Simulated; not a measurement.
# The cost of calculations on C4H8GeS

C4H8GeS (SMILES SC=CC=[CH][GeH3]) has 14 atoms, and is taken here as neutral and with spin multiplicity 1. A run at the CCSD(T)/def2-SVP level (146 basis functions) finished in 91 s, on 2 threads of an Intel Xeon at 2.5 GHz (Skylake/Cascade Lake). Every run below took under five minutes.

Neighbour distances include: Ge–C 1.94 Å, C–S 1.75 Å, C–C 1.35 to 1.45 Å, Ge–H 1.54 Å. Single points, computed with an electronic-structure code. Each run used 2 threads of an Intel Xeon at 2.5 GHz (Skylake/Cascade Lake).

| Method | Basis | Energy (hartree) | Correlation energy (hartree) | Wall time | Notes |
| --- | --- | --- | --- | --- | --- |
| MP2 | def2-TZVPP (326 functions) | −2630.12827 | −1.08453 | 45 s | 18 frozen orbitals |
| CCSD(T) | def2-SVP (146 functions) | −2629.46287 | −0.99347 | 91 s | 18 frozen orbitals |

No cost ratio is given, since the runs differ in settings.

Another geometry was used too. Neighbour distances include: Ge–C 1.93 Å, C–S 1.75 Å, C–C 1.34 to 1.44 Å, Ge–H 1.49 to 1.50 Å. Single point, computed with an electronic-structure code. Settings: def2-SVP (146 functions); no search from other starts. r²SCAN-D4 took 5.4 s on 2 threads of an Intel Xeon at 2.5 GHz (Skylake/Cascade Lake). Result: energy −2631.75285 hartree, HOMO–LUMO gap 3.57 eV.

The CCSD(T)/def2-SVP run was launched with `dft run input.yaml --threads 2 --pin off --max-ram 5220MiB --events-out events.jsonl --progress --plain --runs-dir runs`.

Each time is the wall time of a single run on a host shared with other jobs, which makes it rough. The times of the program are those of a development build of December 2026. Unless noted, its times include a search for a lower state from other starts. Results belong to these settings; their convergence is not shown here.
